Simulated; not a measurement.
# What PBE and CCSD(T) cost for Tl2H3

Tl2H3 has 5 atoms, and is taken here with a charge of −1 and with spin multiplicity 3, which need not be its ground state. A run at the CCSD(T)/def2-TZVPPD level (163 basis functions) finished in 6.3 min, on 4 threads of an Arm Neoverse V1, building on an earlier run. Every run below took under ten minutes.

Neighbour distances: Tl–Tl 3.35 Å, Tl–H 1.85 to 1.91 Å. Single points, run with an electronic-structure code. Settings: unrestricted; no search from other starts; core potential; started from an earlier run. Each one ran with 4 threads of an Arm Neoverse V1.

| Method | Basis | Energy (hartree) | Correlation energy (hartree) | Wall time | Notes |
| --- | --- | --- | --- | --- | --- |
| PBE-D4 | def2-TZVPD (139 functions) | −346.86565 | – | 2.3 s |  |
| revPBE-D4 | def2-TZVPD (139 functions) | −346.97493 | – | 2.3 s |  |
| B97M-V | def2-TZVPD (139 functions) | −346.79113 | – | 11 s |  |
| r²SCAN-D4 | def2-TZVPD (139 functions) | −346.95770 | – | 6.5 s |  |
| LC-ωPBE | def2-TZVPD (139 functions) | −346.84211 | – | 5.5 s |  |
| PBE0-D4 | def2-TZVPD (139 functions) | −346.79138 | – | 3.2 s |  |
| r²SCANh-D4 | def2-TZVPD (139 functions) | −346.90903 | – | 6.5 s |  |
| MP2 | def2-TZVPD (139 functions) | −345.47465 | −0.76797 | 2.2 s | 8 frozen orbitals |
| RPA@PBE | def2-TZVPD (139 functions) | −345.69631 | −1.03951 | 4.8 s | 8 frozen orbitals |
| CCSD(T) | def2-TZVPPD (163 functions) | −345.47482 | −0.76754 | 6.3 min | 8 frozen orbitals |

No ratio to PBE-D4/def2-TZVPD is drawn for the higher levels, because of different settings or a start from an earlier run. The highest filled level lies above zero in at least one run, where the extra charge is then held only by the finite basis.

The CCSD(T)/def2-TZVPPD run was launched with `dft run in.yaml --threads 4 --pin off --events-out ev --progress --plain --max-ram 3916MiB`.

Times are wall-clock times, each measured once on a shared host, where other jobs can slow it. The times of the program are those of a development build of December 2026. The results hold for the settings shown, and need not be converged.
